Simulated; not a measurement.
# Ag3Se2I2: results and run times by method

The system is a periodic cell of composition Ag3Se2I2. A run at the r²SCAN level (7 atoms, 8×6×4 k mesh) needed 1.9 min, on 1 thread of an Intel Xeon Platinum 8488C (Sapphire Rapids).

Cell: 7 atoms, space group P-1, edges of 4.135, 6.750 and 7.834 Å, angles of 96.1°, 101.9° and 104.1°, 29.25 Å³ per atom. Single points with forces and stress, run with an electronic-structure code. Settings: no spin polarisation. Hardware for each run: 1 thread of an Intel Xeon Platinum 8488C (Sapphire Rapids).

| Method | Basis | k mesh | Gap (eV) | Pressure (GPa) | Largest force (eV/Å) | Wall time |
| --- | --- | --- | --- | --- | --- | --- |
| PBE | PAW, 420 eV | 6×4×4 | none | 0.0 | 0.027 | 31 s |
| r²SCAN | PAW, 500 eV | 8×6×4 | none | −1.0 | 0.093 | 1.9 min |

No ratio is drawn from the two times, since the runs differ in settings.

The r²SCAN run was launched with `dft run input.yaml --threads 1 --pin off --max-ram 2560MiB --backend cpu --events-out ev --progress --plain --runs-dir out`.

Each time is the wall time of a single run on a shared host, where other jobs can slow it. The times of the program are those of a development build of December 2026. The results hold for the settings shown, and need not be converged.
